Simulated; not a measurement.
# How long does HSE06 take for Sr16Ti15O48?

The system is a supercell of composition Sr16Ti15O48 with a charge of −4 per cell. A run at the HSE06 level (79 atoms, 1×1×1 k mesh) finished in 23 s, on one NVIDIA H100 GPU and 4 threads of an AMD EPYC 7R13 (Zen 3). Every run below took under a minute.

Cell: 79 atoms, edges of 11.134 Å, angles of 60°, 12.35 Å³ per atom. Single points with forces, run with an electronic-structure code. Settings: no spin polarisation. Each run used one NVIDIA H100 GPU and 4 threads of an AMD EPYC 7R13 (Zen 3).

| Method | Basis | k mesh | Gap (eV) | Largest force (eV/Å) | Wall time |
| --- | --- | --- | --- | --- | --- |
| PBE | PAW (an earlier set), 420 eV | 1×1×1 shifted | 2.50 | 0.181 | 5.4 s |
| r²SCAN | PAW (an earlier set), 500 eV | 1×1×1 | 2.75 | 0.454 | 9.9 s |
| HSE06 | PAW (an earlier set), 420 eV | 1×1×1 | 3.93 | 0.992 | 23 s |

No ratio to PBE is drawn for r²SCAN or HSE06, since the runs differ in settings.

Times are wall-clock times, each measured once on a host shared with other jobs, which makes it rough. Other jobs may have used the GPU too. The times of the program are those of a development build of December 2026. Gaps lie between the cell's highest filled and lowest empty level on the k mesh. The results hold for the settings shown, and need not be converged.
